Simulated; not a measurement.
# BSi16H24: results and run times by method

BSi16H24 has 41 atoms, and is taken here with a charge of −1 and with spin multiplicity 1. A run at the B3LYP-D4/def2-TZVP level (767 basis functions) took 36 s, on one NVIDIA H100 GPU and 2 threads of an AMD EPYC 7R13 (Zen 3), building on an earlier run. Every run below took under a minute.

Neighbour distances: Si–Si 2.35 to 2.39 Å, B–Si 2.00 to 2.06 Å, Si–H 1.51 Å. Single points, run with an electronic-structure code. Settings: def2-TZVP (767 functions); no search from other starts; density fitting. Each run used one NVIDIA H100 GPU and 2 threads of an AMD EPYC 7R13 (Zen 3).

| Method | Energy (hartree) | HOMO–LUMO gap (eV) | Wall time | Notes |
| --- | --- | --- | --- | --- |
| PBE-D4 | −4669.22472 | 2.87 | 13 s | started from an earlier run |
| B3LYP-D4 | −4672.01285 | 4.15 | 36 s | started from an earlier run |
| PBE0-D4 | −4669.69390 | 4.38 | 38 s |  |

No ratio to PBE-D4 is drawn for B3LYP-D4 or PBE0-D4, because of different settings or a start from an earlier run.

The B3LYP-D4 run was launched with `dft run in.yaml --threads 2 --pin off --events-out ev --progress --plain --max-ram 32768MiB --backend cuda --devices 0, --max-vram 18GiB`.

Times are wall-clock times, each measured once on a host shared with other jobs, which makes it rough. Other jobs may have used the GPU too. The program was a development build of December 2026, and later builds may differ in speed. The results hold for the settings shown, and need not be converged.
